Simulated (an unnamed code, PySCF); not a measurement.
# What r²SCAN cost for C5H7

C5H7 (SMILES CC1=CC[CH]1) has 12 atoms, and is taken here as neutral and with spin multiplicity 2.

Neighbour distances: C–C 1.39 to 1.52 Å, C–H 1.07 to 1.09 Å. Single points, run with the unnamed code. Settings: unrestricted. Each one ran with 2 threads of an AMD EPYC 7R43 (Zen 3).

| Method | Basis | Energy (hartree) | Wall time | Notes |
| --- | --- | --- | --- | --- |
| r²SCAN-D4 | def2-SVP (105 functions) | −194.37876 | 5.4 s | no search from other starts |
| HF | STO-3G (32 functions) | −191.01419 | 0.35 s |  |

No cost ratio is given, since the runs differ in settings. ⟨S²⟩ of the unrestricted determinant reaches 1.08, against 0.75 for a pure spin state.

Another geometry was used too. Neighbour distances: C–C 1.40 to 1.52 Å, C–H 1.09 to 1.10 Å. Single point, run with PySCF 2.14.0 (with in-house routines). Settings: def2-TZVP (197 functions); unrestricted; density fitting. M06-2X result: energy −194.60946 hartree, dipole 0.37 D.

The r²SCAN-D4/def2-SVP run was launched with `dft run input.yaml --threads 2 --pin off --max-ram 4350MiB --events-out events.jsonl --progress --plain --runs-dir runs`.

Each time is the wall time of a single run on a shared host, where other jobs can slow it. The unnamed code was a development build of December 2026, and later builds may differ in speed. Unless noted, its times include a search for a lower state from other starts. The results hold for the settings shown, and need not be converged.
